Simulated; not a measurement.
# How long does r²SCAN take for BaS2?

The system is a crystal of composition BaS2. A relaxation of cell and atoms at the r²SCAN+rVV10 level (6 atoms, 6×6×6 k mesh) finished in 64 s, on 2 threads of an AMD EPYC 7R13 (Zen 3). Every run below took under five minutes.

Starting cell: 6 atoms, space group Cmmm, edges of 6.316 Å, angles of 134.3°, 103.1° and 94.4°, 27.60 Å³ per atom. Relaxation of cell and atoms, run with an electronic-structure code. Settings: plane waves to 500 eV with PAW; a 6×6×6 k mesh; no spin polarisation. r²SCAN+rVV10 took 64 s on 2 threads of an AMD EPYC 7R13 (Zen 3). Result: relaxed volume 28.49 Å³/atom, no gap.

Starting cell: 6 atoms, space group Ibam, edges of 6.644 Å, angles of 126°, 78.3° and 128°, 30.19 Å³ per atom. Relaxation of cell and atoms, run with an electronic-structure code. Settings: plane waves to 420 eV with PAW; a 6×6×6 k mesh; no spin polarisation. PBEsol took 75 s on 2 threads of an AMD EPYC 7R13 (Zen 3). Result: relaxed volume 27.60 Å³/atom, no gap.

The r²SCAN+rVV10 run was launched with `dft run input.yaml --threads 2 --pin off --max-ram 20275MiB --backend cpu --events-out ev --progress --plain --runs-dir out`.

Each time is the wall time of a single run on a shared host, where other jobs can slow it. The program was a development build of December 2026, and later builds may differ in speed. The results hold for the settings shown, and need not be converged.
